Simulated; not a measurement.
The cost of calculations on C2H11B2N

C2H11B2N has 16 atoms, and is taken here as neutral and with spin multiplicity 1. A run at the CCSD(T)/def2-SVP level (125 basis functions) needed 20 s, on 2 threads of an Arm Neoverse V1. Every run below took under a minute.

Neighbour distances include: B–N 1.57 Å, B–C 1.60 Å, B–B 1.96 Å, N–H 1.01 to 1.02 Å. Single points, computed with an electronic-structure code. Hardware for each run: 2 threads of an Arm Neoverse V1.

Method   Basis                       Energy (hartree)  Correlation energy (hartree)  HOMO–LUMO gap (eV)  Dipole (D)  Wall time  Notes
PBE0     def2-SVPD (188 functions)   −186.98477        –                             8.83                2.45        6.6 s      also forces
MP2      def2-TZVPP (309 functions)  −186.89934        −0.82384                      –                   –           9.6 s      5 frozen orbitals
CCSD(T)  def2-SVP (125 functions)    −186.63884        −0.76520                      –                   –           20 s       5 frozen orbitals

No ratio to PBE0/def2-SVPD is drawn for MP2/def2-TZVPP or CCSD(T)/def2-SVP, since the runs differ in settings.

Another geometry was used too. Neighbour distances include: B–N 1.55 to 1.56 Å, B–C 1.61 Å, B–B 1.96 Å, N–H 1.01 Å. Single point, run with an electronic-structure code. Settings: def2-SVP (125 functions); no search from other starts. r²SCAN-D4 took 2.5 s on 2 threads of an Arm Neoverse V1. Result: energy −187.08534 hartree.

The CCSD(T)/def2-SVP run was launched with:
    dft run input.yaml --threads 2 --pin off --max-ram 4350MiB --events-out events.jsonl --progress --plain --runs-dir runs

Each time is the wall time of a single run on a shared host, where other jobs can slow it. The times of the program are those of a development build of December 2026. Unless noted, its times include a search for a lower state from other starts. The results hold for the settings shown, and need not be converged.
